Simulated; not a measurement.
# The cost of calculations on CH4Sn

CH4Sn (SMILES [CH3][SnH]) has 6 atoms, and is taken here as neutral and with spin multiplicity 3, which need not be its ground state. A run at the CCSD(T)/def2-TZVPP level (137 basis functions) needed 4.2 min, on 1 thread of an AMD EPYC (Zen 3). Every run below took under five minutes.

Neighbour distances: Sn–C 2.22 Å, Sn–H 1.75 Å, C–H 1.10 Å. Single points, run with an electronic-structure code. Settings: unrestricted; core potential. Hardware for each run: 1 thread of an AMD EPYC (Zen 3).

| Method | Basis | Energy (hartree) | Correlation energy (hartree) | Dipole (D) | Wall time | Notes |
| --- | --- | --- | --- | --- | --- | --- |
| PBE0 | def2-TZVPD (129 functions) | −254.70301 | – | 1.03 | 15 s | also forces |
| CCSD(T) | def2-TZVPP (137 functions) | −254.01470 | −0.50756 | – | 4.2 min | 5 frozen orbitals |

No ratio is drawn from the two times, since the runs differ in settings.

Another geometry was used too. Neighbour distances: Sn–C 2.36 Å, Sn–H 1.85 Å, C–H 1.08 Å. Single point, computed with an electronic-structure code. Settings: def2-SVP (60 functions); unrestricted; no search from other starts; core potential. r²SCAN-D4 took 5.4 s on 1 thread of an AMD EPYC (Zen 3). Result: energy −254.74522 hartree.

The CCSD(T)/def2-TZVPP run was launched with `dft run input.yaml --threads 1 --pin off --max-ram 2610MiB --events-out events.jsonl --progress --plain --runs-dir runs`.

Times are wall-clock times, each measured once on a host shared with other jobs, which makes it rough. The program was a development build of December 2026, and later builds may differ in speed. Unless noted, its times include a search for a lower state from other starts. Results belong to these settings; their convergence is not shown here.
